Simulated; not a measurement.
# C2H5ClFGe: results and run times by method

C2H5ClFGe (SMILES C[CH2][Ge+]([F])[Cl]) has 10 atoms, and is taken here with a charge of +1 and with spin multiplicity 3, which need not be its ground state. A run at the PBE0/def2-TZVPD level (259 basis functions) finished in 1.8 min, on 2 threads of an Intel Xeon at 2.5 GHz (Skylake/Cascade Lake). Every run below took under five minutes.

Neighbour distances include: Ge–Cl 2.08 Å, Ge–F 1.70 Å, Ge–C 1.96 Å, C–C 1.52 Å. Single point, computed with an electronic-structure code. Settings: def2-TZVPD (259 functions); unrestricted. PBE0 took 1.8 min on 2 threads of an Intel Xeon at 2.5 GHz (Skylake/Cascade Lake). Result: energy −2715.34649 hartree.

Another geometry was used too. Neighbour distances include: Ge–Cl 2.08 Å, Ge–F 1.75 Å, Ge–C 2.17 Å, C–C 1.49 Å. Single point, run with an electronic-structure code. Settings: def2-SVP (117 functions); unrestricted; no search from other starts. r²SCAN-D4 took 12 s on 2 threads of an Intel Xeon at 2.5 GHz (Skylake/Cascade Lake). Result: energy −2715.21417 hartree.

The PBE0/def2-TZVPD run was launched with `dft run input.yaml --threads 2 --pin off --max-ram 4350MiB --events-out events.jsonl --progress --plain --runs-dir runs`.

Times are wall-clock times, each measured once on a shared host, where other jobs can slow it. The times of the program are those of a development build of December 2026. Unless noted, its times include a search for a lower state from other starts. Results belong to these settings; their convergence is not shown here.
